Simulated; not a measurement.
# The cost of calculations on Ru14Co

The system is a supercell of composition Ru14Co. A run at the r²SCAN level (15 atoms, 4×4×2 k mesh) took 40 s, on 8 threads of an Intel Xeon 6975P-C (Granite Rapids). Every run below took under a minute.

Cell: 15 atoms, edges of 5.445, 5.445 and 8.574 Å, angles of 90°, 90° and 120°, 14.68 Å³ per atom. Single points with forces, computed with an electronic-structure code. Settings: a 4×4×2 k mesh; spin-polarised. Each run used 8 threads of an Intel Xeon 6975P-C (Granite Rapids).

| Method | Basis | Gap (eV) | Largest force (eV/Å) | Net moment (μB) | Wall time |
| --- | --- | --- | --- | --- | --- |
| LDA | PAW (an earlier set), 420 eV | none | 0.224 | 2.03 | 18 s |
| PBEsol | PAW (an earlier set), 420 eV | none | 0.160 | 2.12 | 19 s |
| r²SCAN | PAW (an earlier set), 500 eV | none | 0.179 | 2.81 | 40 s |

No ratio to LDA is drawn for r²SCAN, since the runs differ in settings.

The r²SCAN run was launched with `dft run input.yaml --threads 8 --pin off --max-ram 18841MiB --backend cpu --events-out ev --progress --plain --runs-dir out`.

Each time is the wall time of a single run on a shared host, where other jobs can slow it. The times of the program are those of a development build of December 2026. With spin, its times can include a search for a lower state. Some runs may not have reached the lowest state. Results belong to these settings; their convergence is not shown here.
